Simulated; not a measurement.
# What PBE and HSE06 cost for Cu2GaAlSe4

The system is a crystal of composition Cu2GaAlSe4. A run at the HSE06 level (8 atoms, 4×4×4 k mesh) needed 4.7 min, on 4 threads of an Arm Neoverse V1.

Cell: 8 atoms, space group I-4, edges of 6.806 Å, angles of 131.4°, 131.4° and 71.2°, 21.71 Å³ per atom. Single points with forces, stress and bands on a path, computed with an electronic-structure code. Settings: no spin polarisation. Each run used 4 threads of an Arm Neoverse V1.
- PBE (plane waves to 420 eV with PAW; 6×6×6 mesh): 29 s; gap 0.56 eV, pressure 2.3 GPa, largest force 0.146 eV/Å
- r²SCAN (plane waves to 500 eV with PAW; 6×6×6 mesh): 40 s; gap 0.99 eV, pressure 0.0 GPa, largest force 0.001 eV/Å
- HSE06 (plane waves to 420 eV with PAW; 4×4×4 mesh): 4.7 min; gap 1.78 eV, pressure 0.8 GPa, largest force 0.216 eV/Å
- PBE0 (plane waves to 420 eV with PAW; 4×4×4 mesh): 4.9 min; gap 2.42 eV, pressure 0.7 GPa, largest force 0.228 eV/Å

No ratio to PBE is drawn for r²SCAN, HSE06 or PBE0, since the runs differ in settings.

Starting cell: 8 atoms, space group I-4, edges of 6.885 Å, angles of 131.5°, 131.5° and 71.1°, 22.44 Å³ per atom. Relaxation of cell and atoms, computed with an electronic-structure code. Settings: plane waves to 500 eV with PAW; a 6×6×6 k mesh; no spin polarisation. r²SCAN took 2.2 min on 4 threads of an Arm Neoverse V1. Result: relaxed volume 21.71 Å³/atom, gap 0.99 eV.

The HSE06 run was launched with `dft run input.yaml --threads 4 --pin off --max-ram 5529MiB --backend cpu --events-out ev --progress --plain --runs-dir out`.

Times are wall-clock times, each measured once on a shared host, where other jobs can slow it. The times of the program are those of a development build of December 2026. Gaps are read on the k mesh, which can miss the band edges. Results belong to these settings; their convergence is not shown here.
